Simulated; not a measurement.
# The cost of calculations on CuTe

The system is a crystal of composition CuTe. A relaxation of cell and atoms at the r²SCAN level (2 atoms, 20×20×20 k mesh) needed 11 min, on 1 thread of an Arm Neoverse V1.

Starting cell: 2 atoms, space group Immm, edges of 3.851 Å, angles of 119.2°, 116.9° and 93.4°, 20.74 Å³ per atom. Relaxations of cell and atoms, run with an electronic-structure code. Settings: no spin polarisation.

| Method | Basis | k mesh | Relaxed volume (Å³/atom) | Gap (eV) | Wall time | Hardware | Notes |
| --- | --- | --- | --- | --- | --- | --- | --- |
| LDA | PAW, 420 eV | 16×16×16 | 19.01 | none | 84 s | 4 threads, Arm Neoverse N1 |  |
| PBEsol | PAW, 420 eV | 9×9×9 | 19.54 | none | 19 s | 2 threads, Arm Neoverse V2 | also fields on a grid |
| r²SCAN | PAW, 500 eV | 20×20×20 | 20.38 | none | 11 min | 1 thread, Arm Neoverse V1 |  |

No ratio to LDA is drawn for r²SCAN, since the runs differ in hardware and settings.

The r²SCAN run was launched with `dft run input.yaml --threads 1 --pin off --max-ram 2560MiB --backend cpu --events-out ev --progress --plain --runs-dir out`.

Times are wall-clock times, each measured once on a host shared with other jobs, which makes it rough. The times of the program are those of a development build of December 2026. Results belong to these settings; their convergence is not shown here.
